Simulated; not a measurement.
How long does r²SCAN take for LaYF6?

The system is a crystal of composition LaYF6. A relaxation of cell and atoms at the r²SCAN+rVV10 level (8 atoms, 6×4×4 k mesh) needed 89 s, on 4 threads of an Arm Neoverse V1.

Starting cell: 8 atoms, space group Amm2, edges of 3.825, 5.300 and 5.300 Å, angles of 82.4°, 90° and 90°, 13.31 Å³ per atom. Relaxation of cell and atoms, computed with an electronic-structure code. Settings: plane waves to 500 eV with PAW; a 6×4×4 k mesh; no spin polarisation. r²SCAN+rVV10 took 89 s on 4 threads of an Arm Neoverse V1. Result: relaxed volume 12.55 Å³/atom, gap 6.86 eV.

Starting cell: 8 atoms, space group P1, edges of 3.795, 5.291 and 5.256 Å, angles of 82.6°, 89.2° and 90.9°, 13.08 Å³ per atom. Relaxation of cell and atoms, run with an electronic-structure code. Settings: plane waves to 420 eV with PAW; a 4×4×4 k mesh; no spin polarisation. PBEsol took 1.8 min on 4 threads of an Arm Neoverse V1. Result: relaxed volume 14.66 Å³/atom, gap 6.26 eV.

The r²SCAN+rVV10 run was launched with:
    dft run input.yaml --threads 4 --pin off --max-ram 4608MiB --backend cpu --events-out ev --progress --plain --runs-dir out

Times are wall-clock times, each measured once on a shared host, where other jobs can slow it. The program was a development build of December 2026, and later builds may differ in speed. Gaps are read on the k mesh, which can miss the band edges. The results hold for the settings shown, and need not be converged.
